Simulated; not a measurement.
# CH3NSe: results and run times by method

CH3NSe (SMILES NC=[Se]) has 6 atoms, and is taken here as neutral and with spin multiplicity 1. A run at the CCSD(T)/def2-TZVPP level (152 basis functions) finished in 32 s, on 2 threads of an Arm Neoverse V1. Every run below took under a minute.

Neighbour distances: C–Se 1.78 Å, C–N 1.33 Å, N–H 1.01 Å, C–H 1.09 Å. Single points, run with an electronic-structure code. Each one ran with 2 threads of an Arm Neoverse V1.

| Method | Basis | Energy (hartree) | Correlation energy (hartree) | HOMO–LUMO gap (eV) | Dipole (D) | Wall time | Notes |
| --- | --- | --- | --- | --- | --- | --- | --- |
| LDA | def2-TZVPP (152 functions) | −2492.01565 | – | 2.62 | – | 0.95 s |  |
| revPBE-D4 | def2-TZVPP (152 functions) | −2496.03857 | – | 2.71 | – | 1.4 s |  |
| B97M-V | def2-TZVPP (152 functions) | −2495.79839 | – | 3.17 | – | 7.0 s |  |
| r²SCAN-D4 | def2-TZVPP (152 functions) | −2496.18407 | – | 3.02 | 4.69 | 4.0 s | also forces |
| HSE06-D4 | def2-TZVPP (152 functions) | −2495.85360 | – | 3.88 | – | 2.4 s |  |
| PBE0-D4 | def2-TZVPP (152 functions) | −2495.85559 | – | 4.66 | – | 2.2 s |  |
| ωB97X-V | def2-TZVPP (152 functions) | −2495.99178 | – | 9.06 | – | 6.0 s |  |
| B2PLYP | def2-TZVPP (152 functions) | −2495.79167 | – | – | – | 3.8 s | 11 frozen orbitals |
| MP2 | def2-QZVPP (293 functions) | −2494.95561 | −0.96825 | – | – | 12 s | 11 frozen orbitals |
| RPA@PBE | def2-TZVPP (152 functions) | −2494.89137 | −0.99713 | – | – | 3.7 s | 11 frozen orbitals |
| CCSD(T) | def2-TZVPP (152 functions) | −2494.61824 | −0.68276 | – | – | 32 s | 11 frozen orbitals |

With matching settings and hardware, B2PLYP/def2-TZVPP took about 2.6 times as long as revPBE-D4/def2-TZVPP, RPA@PBE/def2-TZVPP about 2.5 times and CCSD(T)/def2-TZVPP about 22 times. No ratio to revPBE-D4/def2-TZVPP is drawn for r²SCAN-D4/def2-TZVPP or MP2/def2-QZVPP, since the runs differ in settings.

The CCSD(T)/def2-TZVPP run was launched with `dft run in.yaml --threads 2 --pin off --events-out ev --progress --plain --max-ram 4352MiB`.

Each time is the wall time of a single run on a host shared with other jobs, which makes it rough. The program was a development build of December 2026, and later builds may differ in speed. Unless noted, its times include a search for a lower state from other starts. The results hold for the settings shown, and need not be converged.
